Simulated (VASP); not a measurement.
# Timings for In5GaN6: PBEsol and HSE06

The system is an interface cell of composition In5GaN6. A run at the HSE06 level (12 atoms, 4×4×1 k mesh) finished in 40 min in VASP, with 1 MPI rank on an Intel Xeon.

Cell: 12 atoms, edges of 3.181, 3.181 and 17.982 Å, angles of 90°, 90° and 120°. Single points with forces and stress, run with VASP 6.6.1. Settings: plane waves to 520 eV with PAW (Ga_d, In_d, N); no spin polarisation. Each one ran with 1 MPI rank on an Intel Xeon.

| Method | k mesh | Gap (eV) | Largest force (eV/Å) | Wall time | Notes |
| --- | --- | --- | --- | --- | --- |
| PBEsol | 6×6×2 | none | 0.049 | 2.4 min |  |
| HSE06 | 4×4×1 | 0.27 | 0.177 | 40 min | PRECFOCK = Fast |

No ratio is drawn from the two times, since the runs differ in settings. The time of HSE06 includes a first step with PBE, which took 43 s.

Each step of the HSE06 run was launched with `mpirun -np 1 vasp_std > vasp.out`.

Each time is the wall time of a single run on a host shared with other jobs, which makes it rough. Gaps lie between the cell's highest filled and lowest empty level on the k mesh. The results hold for the settings shown, and need not be converged.
